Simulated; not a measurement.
# The cost of calculations on C6H7Cl3OTi

C6H7Cl3OTi has 18 atoms, and is taken here with a charge of −1 and with spin multiplicity 2. A run at the PBE0-D4/def2-TZVP level (415 basis functions) took 2.1 min, on 4 threads of an Arm Neoverse V2.

Neighbour distances include: Ti–Cl 2.22 Å, Ti–C 2.34 to 2.36 Å, C–O 1.41 Å, C–C 1.41 to 1.50 Å. Single points, run with an electronic-structure code. Settings: def2-TZVP (415 functions); unrestricted; no search from other starts. Hardware for each run: 4 threads of an Arm Neoverse V2.

| Method | Energy (hartree) | Wall time | Notes |
| --- | --- | --- | --- |
| PBE-D4 | −2537.45183 | 45 s | started from an earlier run |
| B97M-V | −2538.02135 | 3.9 min | started from an earlier run |
| PBE0-D4 | −2537.60412 | 2.1 min |  |

No ratio to PBE-D4 is drawn for B97M-V or PBE0-D4, because of different settings or a start from an earlier run. The highest filled level lies above zero in at least one run, where the extra charge is then held only by the finite basis.

The PBE0-D4 run was launched with `dft run in.yaml --threads 4 --pin off --events-out ev --progress --plain --max-ram 6963MiB`.

Each time is the wall time of a single run on a shared host, where other jobs can slow it. The times of the program are those of a development build of December 2026. Results belong to these settings; their convergence is not shown here.
